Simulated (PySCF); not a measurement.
# C5H4F3NO: results and run times by method

C5H4F3NO (SMILES CNC(=O)C#CC(F)(F)F) has 14 atoms, and is taken here as neutral and with spin multiplicity 1. An NMR calculation at the PBE0/pcSseg-1 level (190 basis functions) needed 27 s in PySCF, on 1 thread of an Arm Neoverse V1. Every run below took under a minute.

Neighbour distances include: C–F 1.34 Å, C–O 1.21 Å, C–N 1.35 to 1.44 Å, C–C 1.20 to 1.46 Å. NMR calculations, computed with PySCF 2.14.0 (with in-house routines). Settings: density fitting. Hardware for each run: 1 thread of an Arm Neoverse V1.
- PW91 (IGLO-II, 244 functions): 45 s; mean C shielding 92.1 ppm, mean H shielding 28.54 ppm, HOMO–LUMO gap 4.17 eV
- PBE0 (pcSseg-1, 190 functions; also field gradients): 27 s; mean C shielding 94.1 ppm, mean H shielding 28.07 ppm, HOMO–LUMO gap 6.51 eV

No cost ratio is given, since the runs differ in settings.

Each time is the wall time of a single run on a host shared with other jobs, which makes it rough. The results hold for the settings shown, and need not be converged.
